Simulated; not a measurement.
# Timings for C2H3BrClF: LDA, CCSD(T) and more

C2H3BrClF (SMILES FC(Cl)CBr) has 8 atoms, and is taken here as neutral and with spin multiplicity 1. A run at the CCSD(T)/def2-TZVPP level (225 basis functions) finished in 2.4 min, on 4 threads of an Arm Neoverse V2.

Neighbour distances include: C–Br 1.94 Å, C–Cl 1.78 Å, C–F 1.35 Å, C–C 1.50 Å. Single points, run with an electronic-structure code. Each run used 4 threads of an Arm Neoverse V2.

| Method | Basis | Energy (hartree) | Correlation energy (hartree) | HOMO–LUMO gap (eV) | Dipole (D) | Wall time | Notes |
| --- | --- | --- | --- | --- | --- | --- | --- |
| LDA | def2-TZVPP (225 functions) | −3205.90585 | – | 5.38 | – | 1.0 s |  |
| BLYP-D4 | def2-TZVPP (225 functions) | −3212.29463 | – | 5.42 | – | 1.7 s |  |
| B97M-V | def2-TZVPP (225 functions) | −3211.68734 | – | 6.24 | – | 8.5 s |  |
| r²SCAN-D4 | def2-TZVPP (225 functions) | −3212.17379 | – | 6.02 | 1.35 | 4.3 s | also forces |
| CAM-B3LYP-D4 | def2-TZVPP (225 functions) | −3212.38344 | – | 10.36 | – | 3.2 s |  |
| HSE06-D4 | def2-TZVPP (225 functions) | −3211.66179 | – | 7.07 | – | 2.9 s |  |
| PBE0-D4 | def2-TZVPP (225 functions) | −3211.67382 | – | 7.85 | – | 2.7 s |  |
| PBE-QIDH | def2-TZVPP (225 functions) | −3211.25248 | – | – | – | 4.8 s | 17 frozen orbitals |
| MP2 | def2-QZVPP (420 functions) | −3210.42478 | −1.43581 | – | – | 17 s | 17 frozen orbitals |
| RPA@PBE | def2-TZVPP (225 functions) | −3210.49518 | −1.63823 | – | – | 4.2 s | 17 frozen orbitals |
| CCSD(T) | def2-TZVPP (225 functions) | −3210.04696 | −1.12783 | – | – | 2.4 min | 17 frozen orbitals |

At the same numerical settings on the same kind of machine, PBE-QIDH/def2-TZVPP took about 4.8 times as long as LDA/def2-TZVPP, RPA@PBE/def2-TZVPP about 4.2 times and CCSD(T)/def2-TZVPP about 150 times. No ratio to LDA/def2-TZVPP is drawn for r²SCAN-D4/def2-TZVPP or MP2/def2-QZVPP, since the runs differ in settings.

The CCSD(T)/def2-TZVPP run was launched with `dft run in.yaml --threads 4 --pin off --events-out ev --progress --plain --max-ram 10444MiB`.

Each time is the wall time of a single run on a shared host, where other jobs can slow it. The program was a development build of December 2026, and later builds may differ in speed. Unless noted, its times include a search for a lower state from other starts. The results hold for the settings shown, and need not be converged.
